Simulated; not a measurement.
# MnGe64 at 2 levels of theory: results, times and hardware

The system is a supercell of composition MnGe64. A run at the HSE06 level (65 atoms, 1×1×1 shifted k mesh) took 2.9 min, on one NVIDIA GB300 GPU and 8 threads of an Arm Neoverse V2. Every run below took under five minutes.

Cell: 65 atoms, edges of 11.351 Å, angles of 90°, 22.50 Å³ per atom. Single point with forces, populations and analysis of states, computed with an electronic-structure code. Settings: plane waves to 420 eV with PAW; a 1×1×1 shifted k mesh; spin-polarised; symmetry off. HSE06 took 2.9 min on one NVIDIA GB300 GPU and 8 threads of an Arm Neoverse V2. Result: largest force 0.399 eV/Å.

At one k point in this cell, the results of HSE06 may be off.

Starting cell: 65 atoms, edges of 11.351 Å, angles of 90°, 22.50 Å³ per atom. Its atoms' positions may differ from those above. Relaxation of the atoms, run with an electronic-structure code. Further output: populations. Settings: plane waves to 420 eV with PAW; a 1×1×1 shifted k mesh; spin-polarised; symmetry off. PBEsol took 22 s on one NVIDIA GB300 GPU and 8 threads of an Arm Neoverse V2. Result: gap 0.14 eV, net moment 5.00 μB.

The HSE06 run was launched with `dft run in.yaml --threads 8 --pin off --max-ram 118750MiB --runs-dir r --events-out ev --progress --plain --backend cuda --devices 0,`.

Each time is the wall time of a single run on a shared host, where other jobs can slow it. Other jobs may have used the GPU too. The times of the program are those of a development build of December 2026. With spin, its times can include a search for a lower state. Gaps lie between the cell's highest filled and lowest empty level on the k mesh. Results belong to these settings; their convergence is not shown here.
